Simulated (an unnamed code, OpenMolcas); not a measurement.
Timings for SnNH2F: PBE, CCSD(T) and more

SnNH2F (SMILES [NH2][Sn][F]) has 5 atoms, and is taken here as neutral and with spin multiplicity 3, which need not be its ground state. A run at the CCSD(T)/def2-SVP level (64 basis functions) needed 43 s in the unnamed code, on 1 thread of an Arm Neoverse V1.

Neighbour distances: Sn–F 1.95 Å, Sn–N 2.00 Å, N–H 1.01 Å. Single points, computed with the unnamed code. Settings: def2-SVP (64 functions); unrestricted; core potential. Each one ran with 1 thread of an Arm Neoverse V1.

Method    Energy (hartree)  Correlation energy (hartree)  Wall time  Notes
PBE       −369.73136        –                             15 s
revPBE    −369.89140        –                             15 s
r²SCAN    −369.90180        –                             35 s
HF        −368.21740        –                             4.2 s
B3LYP     −369.96219        –                             22 s
HSE06     −369.73002        –                             25 s
PBE0      −369.73779        –                             24 s
PBE-QIDH  −369.40581        –                             17 s       6 frozen orbitals
MP2       −368.65070        −0.43330                      5.1 s      6 frozen orbitals
RPA@PBE   −368.86778        −0.71172                      22 s       6 frozen orbitals
CCSD(T)   −368.67880        −0.46140                      43 s       6 frozen orbitals

No ratio to PBE is drawn for the higher levels, because of different settings or searches for a lower state. MP2 gives 94 % of the correlation energy of CCSD(T).

The geometry is the same as above. Single points, computed with OpenMolcas 26.06. Settings: def2-SVP (64 functions); core potential. Each run used 1 thread of an Arm Neoverse V1.

Method   Energy (hartree)  Dipole (D)  Notes
PBE      −369.72842        9.60        unrestricted
r²SCAN   −369.90080        2.87        unrestricted
HF       −368.21740        3.80        unrestricted
B3LYP    −369.96025        2.89        unrestricted
CCSD(T)  −368.67871        –           6 frozen orbitals; restricted open-shell

The CCSD(T) (unnamed code) run was launched with:
    dft run in.yaml --threads 1 --pin off --max-ram 3480MiB --events-out events.jsonl --progress --plain --runs-dir runs

Times are wall-clock times, each measured once on a host shared with other jobs, which makes it rough. The times of the unnamed code are those of a development build of December 2026. Unless noted, its times include a search for a lower state from other starts. Results belong to these settings; their convergence is not shown here.
